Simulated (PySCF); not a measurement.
# The cost of calculations on H3S

H3S has 4 atoms, and is taken here with a charge of +1 and with spin multiplicity 1. A run at the CCSD(T)/aug-cc-pVTZ level (119 basis functions) took 13 s in PySCF, on 1 thread of an Intel Xeon Platinum 8488C (Sapphire Rapids).

Neighbour distances: S–H 1.35 Å. No bond of normal length joins H2S and H, which come within 3.05 Å. Single points, computed with PySCF 2.14.0 (with in-house routines). Each run used 1 thread of an Intel Xeon Platinum 8488C (Sapphire Rapids).

| Method | Basis | Energy (hartree) | Correlation energy (hartree) | HOMO–LUMO gap (eV) | Wall time | Notes |
| --- | --- | --- | --- | --- | --- | --- |
| HF | aug-cc-pVTZ (119 functions) | −398.79069 | – | 6.87 | 0.23 s | density fitting |
| PBE0-D3(BJ) | ma-def2-TZVP (59 functions) | −399.37198 | – | 2.55 | 0.40 s | density fitting |
| MP2 | aug-cc-pVTZ (119 functions) | −399.01281 | −0.22211 | – | 1.9 s | 5 frozen orbitals |
| CCSD(T) | aug-cc-pVTZ (119 functions) | −399.07431 | −0.28362 | – | 13 s | 5 frozen orbitals |

No ratio to HF/aug-cc-pVTZ is drawn for PBE0-D3(BJ)/ma-def2-TZVP, MP2/aug-cc-pVTZ or CCSD(T)/aug-cc-pVTZ, since the runs differ in settings. MP2/aug-cc-pVTZ gives 78 % of the correlation energy of CCSD(T)/aug-cc-pVTZ. The T1 diagnostic reaches 0.085, so coupled cluster is less dependable here than usual.

Times are wall-clock times, each measured once on a host shared with other jobs, which makes it rough. The results hold for the settings shown, and need not be converged.
